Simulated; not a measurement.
# What BLYP and CCSD(T) cost for CH2OS2Si

CH2OS2Si (SMILES O=C1[SiH2]SS1) has 7 atoms, and is taken here as neutral and with spin multiplicity 1. A run at the CCSD(T)/def2-TZVPP level (216 basis functions) needed 61 s, on 2 threads of an Intel Xeon Platinum 8375C (Ice Lake). Every run below took under five minutes.

Neighbour distances include: S–S 2.11 Å, Si–S 2.15 Å, C–S 1.81 Å, Si–C 1.93 Å. Single points, computed with an electronic-structure code. Each one ran with 2 threads of an Intel Xeon Platinum 8375C (Ice Lake).

| Method | Basis | Energy (hartree) | Correlation energy (hartree) | HOMO–LUMO gap (eV) | Dipole (D) | Wall time | Notes |
| --- | --- | --- | --- | --- | --- | --- | --- |
| BLYP-D4 | def2-TZVPP (216 functions) | −1200.50252 | – | 2.66 | – | 2.2 s |  |
| revPBE-D4 | def2-TZVPP (216 functions) | −1200.29896 | – | 2.72 | – | 2.2 s |  |
| B97M-V | def2-TZVPP (216 functions) | −1200.20539 | – | 3.22 | – | 7.0 s |  |
| r²SCAN-D4 | def2-TZVPP (216 functions) | −1200.37096 | – | 3.06 | 2.15 | 4.5 s | also forces |
| CAM-B3LYP-D4 | def2-TZVPP (216 functions) | −1200.48627 | – | 7.11 | – | 4.1 s |  |
| HSE06-D4 | def2-TZVPP (216 functions) | −1199.96232 | – | 3.96 | – | 3.9 s |  |
| PBE0-D4 | def2-TZVPP (216 functions) | −1199.98866 | – | 4.73 | – | 3.5 s |  |
| PBE-QIDH | def2-TZVPP (216 functions) | −1199.70024 | – | – | – | 6.0 s | 17 frozen orbitals |
| MP2 | def2-QZVPP (384 functions) | −1198.91735 | −0.90758 | – | – | 20 s | 17 frozen orbitals |
| RPA@PBE | def2-TZVPP (216 functions) | −1199.26801 | −1.37187 | – | – | 5.5 s | 17 frozen orbitals |
| CCSD(T) | def2-TZVPP (216 functions) | −1198.89456 | −0.92117 | – | – | 61 s | 17 frozen orbitals |

At the same numerical settings on the same kind of machine, PBE-QIDH/def2-TZVPP took about 2.7 times as long as BLYP-D4/def2-TZVPP, RPA@PBE/def2-TZVPP about 2.5 times and CCSD(T)/def2-TZVPP about 28 times. No ratio to BLYP-D4/def2-TZVPP is drawn for r²SCAN-D4/def2-TZVPP or MP2/def2-QZVPP, since the runs differ in settings.

The CCSD(T)/def2-TZVPP run was launched with `dft run in.yaml --threads 2 --pin off --events-out ev --progress --plain --max-ram 4352MiB`.

Times are wall-clock times, each measured once on a host shared with other jobs, which makes it rough. The times of the program are those of a development build of December 2026. Unless noted, its times include a search for a lower state from other starts. The results hold for the settings shown, and need not be converged.
